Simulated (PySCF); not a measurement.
# C5H11NOSi2 at 2 levels of theory: results, times and hardware

C5H11NOSi2 (SMILES C[SiH2]N[SiH2]c1ccco1) has 20 atoms, and is taken here as neutral and with spin multiplicity 1. An NMR calculation at the PBE0/pcSseg-1 level (222 basis functions) took 79 s in PySCF, on 1 thread of an Arm Neoverse N1.

Neighbour distances include: Si–N 1.73 to 1.74 Å, Si–C 1.87 Å, C–O 1.34 to 1.37 Å, C–C 1.36 to 1.43 Å. NMR calculations, computed with PySCF 2.14.0 (with in-house routines). Settings: pcSseg-1 (222 functions); density fitting. Hardware for each run: 1 thread of an Arm Neoverse N1.
- PBE0 (continuum solvent, tetrahydrofuran): 79 s; mean C shielding 75.5 ppm, mean H shielding 27.21 ppm, HOMO–LUMO gap 6.58 eV
- ωB97X-D: 99 s; mean C shielding 74.8 ppm, mean H shielding 27.47 ppm, HOMO–LUMO gap 10.16 eV

No cost ratio is given, since the runs differ in settings.

Each time is the wall time of a single run on a host shared with other jobs, which makes it rough. Results belong to these settings; their convergence is not shown here.
